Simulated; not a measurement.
# CH6SiZn at 10 levels of theory: results, times and hardware

CH6SiZn has 9 atoms, and is taken here as neutral and with spin multiplicity 1. A run at the CCSD(T)/def2-TZVPP level (221 basis functions) took 21 s, on 4 threads of an Intel Xeon 6975P-C (Granite Rapids), building on an earlier run.

Neighbour distances: Zn–Si 2.38 Å, Zn–C 1.95 Å, Si–H 1.51 Å, C–H 1.11 Å. Single points, run with an electronic-structure code. Settings: no search from other starts; started from an earlier run. Hardware for each run: 4 threads of an Intel Xeon 6975P-C (Granite Rapids).

| Method | Basis | Energy (hartree) | Correlation energy (hartree) | HOMO–LUMO gap (eV) | Wall time | Notes |
| --- | --- | --- | --- | --- | --- | --- |
| LDA | def2-TZVP (152 functions) | −2106.14128 | – | 4.44 | 0.50 s |  |
| PBE-D4 | def2-TZVP (152 functions) | −2110.13636 | – | 4.47 | 0.65 s |  |
| r²SCAN-D4 | def2-TZVP (152 functions) | −2110.54472 | – | 4.92 | 1.1 s |  |
| HF | def2-TZVP (152 functions) | −2108.09969 | – | 11.00 | 0.55 s |  |
| HSE06-D4 | def2-TZVP (152 functions) | −2110.18039 | – | 5.48 | 1.1 s |  |
| LC-ωPBE | def2-TZVP (152 functions) | −2110.27092 | – | 10.72 | 0.95 s |  |
| PBE0-D4 | def2-TZVP (152 functions) | −2110.19213 | – | 6.23 | 0.80 s |  |
| MP2 | def2-TZVP (152 functions) | −2108.82599 | −0.72628 | – | 1.1 s | 15 frozen orbitals |
| RPA@PBE | def2-TZVP (152 functions) | −2109.13416 | −1.09758 | – | 1.2 s | 15 frozen orbitals |
| CCSD(T) | def2-TZVPP (221 functions) | −2108.94911 | −0.84753 | – | 21 s | 15 frozen orbitals |

No ratio to PBE-D4/def2-TZVP is drawn for the higher levels, because of different settings or a start from an earlier run.

The CCSD(T)/def2-TZVPP run was launched with `dft run in.yaml --threads 4 --pin off --events-out ev --progress --plain --max-ram 3916MiB`.

Times are wall-clock times, each measured once on a host shared with other jobs, which makes it rough. The program was a development build of December 2026, and later builds may differ in speed. The results hold for the settings shown, and need not be converged.
